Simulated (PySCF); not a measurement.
# C3H5CuF: results and run times by method

C3H5CuF has 10 atoms, and is taken here with a charge of +1 and with spin multiplicity 1. A run at the BHandHLYP/def2-TZVP level (199 basis functions) took 9.7 s in PySCF, on 1 thread of an Arm Neoverse V1. Every run below took under a minute.

Neighbour distances: Cu–C 2.01 to 2.44 Å, C–F 1.31 Å, C–C 1.38 to 1.47 Å, C–H 1.10 Å. Single points, run with PySCF 2.14.0 (with in-house routines). Settings: def2-TZVP (199 functions); density fitting. Hardware for each run: 1 thread of an Arm Neoverse V1.

| Method | Energy (hartree) | HOMO–LUMO gap (eV) | Wall time |
| --- | --- | --- | --- |
| HF | −1854.73998 | 11.55 | 3.5 s |
| BHandHLYP | −1857.34372 | 7.59 | 9.7 s |
| ωB97X-D3(BJ) | −1857.54730 | 9.87 | 13 s |

No ratio to HF is drawn for BHandHLYP or ωB97X-D3(BJ), since the runs differ in settings.

Times are wall-clock times, each measured once on a host shared with other jobs, which makes it rough. Results belong to these settings; their convergence is not shown here.
